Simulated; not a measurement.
# C2H3GeNa at 2 levels of theory: results, times and hardware

C2H3GeNa has 7 atoms, and is taken here as neutral and with spin multiplicity 1. A run at the r²SCAN-D4/def2-SVP level (90 basis functions) needed 2.0 s, on 2 threads of an Arm Neoverse V1.

Neighbour distances include: Na–Ge 2.71 Å, Ge–C 1.84 to 2.18 Å, Na–C 2.78 Å, C–C 1.46 Å. Single points, computed with an electronic-structure code. Each run used 2 threads of an Arm Neoverse V1.

| Method | Basis | Energy (hartree) | Wall time | Notes |
| --- | --- | --- | --- | --- |
| r²SCAN-D4 | def2-SVP (90 functions) | −2316.76964 | 2.0 s | no search from other starts |
| HF | STO-3G (40 functions) | −2288.00499 | 0.20 s |  |

No cost ratio is given, since the runs differ in settings.

The r²SCAN-D4/def2-SVP run was launched with `dft run input.yaml --threads 2 --pin off --max-ram 4350MiB --events-out events.jsonl --progress --plain --runs-dir runs`.

Times are wall-clock times, each measured once on a host shared with other jobs, which makes it rough. The program was a development build of December 2026, and later builds may differ in speed. Unless noted, its times include a search for a lower state from other starts. The results hold for the settings shown, and need not be converged.
